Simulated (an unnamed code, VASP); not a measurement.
# How long does HSE06 take for MgSi22O48?

The system is a supercell of composition MgSi22O48 with a charge of −4 per cell. A run at the HSE06 level (71 atoms, 1×1×1 k mesh) needed 59 s in the unnamed code, on 8 threads of an Arm Neoverse V2.

Cell: 71 atoms, edges of 10.042, 10.042 and 11.019 Å, angles of 90°, 90° and 120°, 13.55 Å³ per atom. Single points with forces, computed with the unnamed code. Settings: no spin polarisation. Each one ran with 8 threads of an Arm Neoverse V2.

| Method | Basis | k mesh | Gap (eV) | Largest force (eV/Å) | Wall time |
| --- | --- | --- | --- | --- | --- |
| PBE | PAW (an earlier set), 420 eV | 1×1×1 shifted | 3.53 | 0.031 | 8.6 s |
| r²SCAN | PAW (an earlier set), 500 eV | 1×1×1 | 3.46 | 0.571 | 9.0 s |
| HSE06 | PAW (an earlier set), 420 eV | 1×1×1 | 4.71 | 1.062 | 59 s |

No ratio to PBE is drawn for r²SCAN or HSE06, since the runs differ in settings.

Cell: 71 atoms, edges of 10.042, 10.042 and 11.019 Å, angles of 90°, 90° and 120°, 13.55 Å³ per atom. Its atoms' positions may differ from those above. Single points with forces and stress, computed with VASP 6.6.1. Settings: a 1×1×1 k mesh; no spin polarisation.

| Method | Basis | Largest force (eV/Å) | Hardware | Notes |
| --- | --- | --- | --- | --- |
| r²SCAN | PAW (Mg, O, Si), 580 eV | 0.465 | 1 MPI rank, Intel Xeon | also fields on a grid |
| HSE06 | PAW (Mg, O, Si), 520 eV | 0.703 | 1 × NVIDIA H100 + 4 MPI ranks, AMD EPYC 7R13 (Zen 3) | PRECFOCK = Fast |

The HSE06 (unnamed code) run was launched with `dft run input.yaml --threads 8 --pin off --max-ram 19783MiB --backend cpu --events-out ev --progress --plain --runs-dir out`.

Times are wall-clock times, each measured once on a shared host, where other jobs can slow it. The unnamed code was a development build of December 2026, and later builds may differ in speed. Gaps lie between the cell's highest filled and lowest empty level on the k mesh. The 1×1×1 mesh is coarse, and a denser one would cost more. The results hold for the settings shown, and need not be converged.
